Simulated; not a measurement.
# C2H7BOS at 8 levels of theory: results, times and hardware

C2H7BOS (SMILES COBCS) has 12 atoms, and is taken here as neutral and with spin multiplicity 1. A run at the CCSD(T)/def2-TZVPP level (264 basis functions) finished in 94 s, on 4 threads of an Intel Xeon Platinum 8375C (Ice Lake). Every run below took under five minutes.

Neighbour distances include: C–S 1.83 Å, C–O 1.41 Å, B–O 1.34 Å, B–C 1.56 Å. Single points, computed with an electronic-structure code. Each run used 4 threads of an Intel Xeon Platinum 8375C (Ice Lake).

| Method | Basis | Energy (hartree) | Correlation energy (hartree) | HOMO–LUMO gap (eV) | Dipole (D) | Wall time | Notes |
| --- | --- | --- | --- | --- | --- | --- | --- |
| PBE-D4 | def2-TZVPP (264 functions) | −578.40765 | – | 4.38 | 1.75 | 1.8 s | also forces |
| r²SCAN-D4 | def2-TZVPP (264 functions) | −578.67759 | – | 4.95 | 1.86 | 3.1 s | also forces |
| PBE0-D4 | def2-TZVPP (264 functions) | −578.46059 | – | 6.57 | – | 2.1 s |  |
| ωB97M-V | def2-TZVPP (264 functions) | −578.70257 | – | 10.61 | 1.91 | 7.0 s | also forces |
| ωB97X-V | def2-TZVPP (264 functions) | −578.69564 | – | 11.05 | – | 5.0 s |  |
| B2PLYP | def2-TZVPP (264 functions) | −578.53037 | – | – | – | 4.0 s | 9 frozen orbitals |
| MP2 | def2-QZVPP (508 functions) | −577.95748 | −0.92566 | – | – | 22 s | 9 frozen orbitals |
| CCSD(T) | def2-TZVPP (264 functions) | −577.96300 | −0.95122 | – | – | 94 s | 9 frozen orbitals |

At the same numerical settings on the same kind of machine, r²SCAN-D4/def2-TZVPP took about 1.7 times as long as PBE-D4/def2-TZVPP, and ωB97M-V/def2-TZVPP about 3.9 times. No ratio to PBE-D4/def2-TZVPP is drawn for the other higher levels, since the runs differ in settings.

The CCSD(T)/def2-TZVPP run was launched with `dft run in.yaml --threads 4 --pin off --events-out ev --progress --plain --max-ram 10444MiB`.

Times are wall-clock times, each measured once on a shared host, where other jobs can slow it. The program was a development build of December 2026, and later builds may differ in speed. Unless noted, its times include a search for a lower state from other starts. The results hold for the settings shown, and need not be converged.
